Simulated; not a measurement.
# Timings for C2H4CuNO: PBE, PBE0 and more

C2H4CuNO has 9 atoms, and is taken here with a charge of +1 and with spin multiplicity 2. A run at the PBE0-D4/def2-TZVP level (193 basis functions) finished in 12 s, on 4 threads of an Arm Neoverse V1, building on an earlier run. Every run below took under a minute.

Neighbour distances include: Cu–O 1.78 Å, Cu–C 1.80 Å, C–N 1.17 to 1.40 Å, O–H 0.96 Å. Single points, run with an electronic-structure code. Settings: def2-TZVP (193 functions); unrestricted; no search from other starts; started from an earlier run. Each run used 4 threads of an Arm Neoverse V1.
- PBE-D4: 4.1 s; energy −1848.43582 hartree
- r²SCAN-D4: 10 s; energy −1848.79143 hartree
- PBE0-D4: 12 s; energy −1848.42374 hartree

No ratio to PBE-D4 is drawn for r²SCAN-D4 or PBE0-D4, because of a start from an earlier run.

The PBE0-D4 run was launched with `dft run in.yaml --threads 4 --pin off --events-out ev --progress --plain --max-ram 3916MiB`.

Each time is the wall time of a single run on a host shared with other jobs, which makes it rough. The times of the program are those of a development build of December 2026. Results belong to these settings; their convergence is not shown here.
